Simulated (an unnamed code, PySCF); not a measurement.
# C4H6F3N at 3 levels of theory: results, times and hardware

C4H6F3N (SMILES FC(F)(F)CC1CN1) has 14 atoms, and is taken here as neutral and with spin multiplicity 1.

Neighbour distances include: C–F 1.34 Å, C–N 1.44 Å, C–C 1.48 to 1.52 Å, N–H 1.01 Å. Single points, run with the unnamed code. Each run used 4 threads of an Intel Xeon 6975P-C (Granite Rapids).
- r²SCAN-D4 (def2-SVP, 142 functions; no search from other starts): 0.88 s; energy −509.66199 hartree
- HF (STO-3G, 46 functions): 0.14 s; energy −500.93893 hartree

No ratio is drawn from the two times, since the runs differ in settings.

Another geometry was used too. Neighbour distances include: C–F 1.34 to 1.35 Å, C–N 1.44 Å, C–C 1.48 to 1.52 Å, N–H 1.01 Å. NMR calculation, computed with PySCF 2.14.0 (with in-house routines). Settings: pcSseg-1 (166 functions); density fitting; PBE0. Result: mean C shielding 129.2 ppm, mean H shielding 30.04 ppm, HOMO–LUMO gap 8.69 eV.

The r²SCAN-D4/def2-SVP run was launched with `dft run input.yaml --threads 4 --pin off --max-ram 7830MiB --events-out events.jsonl --progress --plain --runs-dir runs`.

Each time is the wall time of a single run on a host shared with other jobs, which makes it rough. The unnamed code was a development build of December 2026, and later builds may differ in speed. Unless noted, its times include a search for a lower state from other starts. Results belong to these settings; their convergence is not shown here.
